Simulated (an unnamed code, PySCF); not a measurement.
How long does CCSD(T) take for C2H4BrFSi?

C2H4BrFSi (SMILES C=C(Br)[SiH2]F) has 9 atoms, and is taken here as neutral and with spin multiplicity 1. A run at the CCSD(T)/def2-SVP level (112 basis functions) finished in 25 s in the unnamed code, on 2 threads of an Intel Xeon at 2.7 GHz.

Neighbour distances include: C–Br 1.92 Å, Si–F 1.64 Å, Si–C 1.88 Å, C–C 1.34 Å. Single points, run with the unnamed code. Each run used 2 threads of an Intel Xeon at 2.7 GHz.

Method   Basis                       Energy (hartree)  Correlation energy (hartree)  Wall time  Notes
MP2      def2-TZVPP (239 functions)  −3039.94887       −0.96852                      16 s       17 frozen orbitals
CCSD(T)  def2-SVP (112 functions)    −3039.17642       −0.83519                      25 s       17 frozen orbitals

No cost ratio is given, since the runs differ in settings.

Another geometry was used too. Neighbour distances include: C–Br 1.93 Å, Si–F 1.61 Å, Si–C 1.89 Å, C–C 1.32 Å. TDDFT calculation with polarisability, computed with PySCF 2.14.0 (with in-house routines). Settings: def2-SVPD (160 functions); density fitting; B3LYP (8 singlets and 3 triplets). Result: lowest singlet excitation 5.50 eV, HOMO–LUMO gap 6.30 eV.

Neighbour distances include: C–Br 1.93 Å, Si–F 1.61 Å, Si–C 1.89 Å, C–C 1.32 Å. Single point, computed with the unnamed code. Settings: def2-SVP (112 functions); no search from other starts. r²SCAN-D4 took 2.5 s on 2 threads of an Intel Xeon at 2.7 GHz. Result: energy −3041.47694 hartree.

The CCSD(T)/def2-SVP run was launched with:
    dft run input.yaml --threads 2 --pin off --max-ram 4350MiB --events-out events.jsonl --progress --plain --runs-dir runs

Times are wall-clock times, each measured once on a shared host, where other jobs can slow it. The unnamed code was a development build of December 2026, and later builds may differ in speed. Unless noted, its times include a search for a lower state from other starts. Results belong to these settings; their convergence is not shown here.
